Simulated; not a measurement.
# What PBEsol and r²SCAN cost for ZrCO

The system is a crystal of composition ZrCO. A relaxation of cell and atoms at the r²SCAN level (6 atoms, 10×10×4 k mesh) took 54 s, on 1 thread of an Intel Xeon at 2.7 GHz. Every run below took under a minute.

Starting cell: 6 atoms, space group P4/nmm, edges of 3.036, 3.036 and 6.583 Å, angles of 90°, 10.11 Å³ per atom. Relaxation of cell and atoms, run with an electronic-structure code. Further output: fields on a grid. Settings: plane waves to 500 eV with PAW; a 10×10×4 k mesh; no spin polarisation. r²SCAN took 54 s on 1 thread of an Intel Xeon at 2.7 GHz. Result: relaxed volume 10.12 Å³/atom, gap 0.15 eV.

Starting cell: 6 atoms, space group P4/nmm, edges of 3.087, 3.087 and 6.857 Å, angles of 90°, 10.89 Å³ per atom. Relaxation of cell and atoms, run with an electronic-structure code. Settings: plane waves to 420 eV with PAW; a 6×6×4 k mesh; no spin polarisation. PBEsol took 25 s on 1 thread of an Arm Neoverse V2. Result: relaxed volume 9.88 Å³/atom, gap 0.56 eV.

The r²SCAN run was launched with `dft run input.yaml --threads 1 --pin off --max-ram 2560MiB --backend cpu --events-out ev --progress --plain --runs-dir out`.

Each time is the wall time of a single run on a host shared with other jobs, which makes it rough. The times of the program are those of a development build of December 2026. Gaps are read on the k mesh, which can miss the band edges. The results hold for the settings shown, and need not be converged.
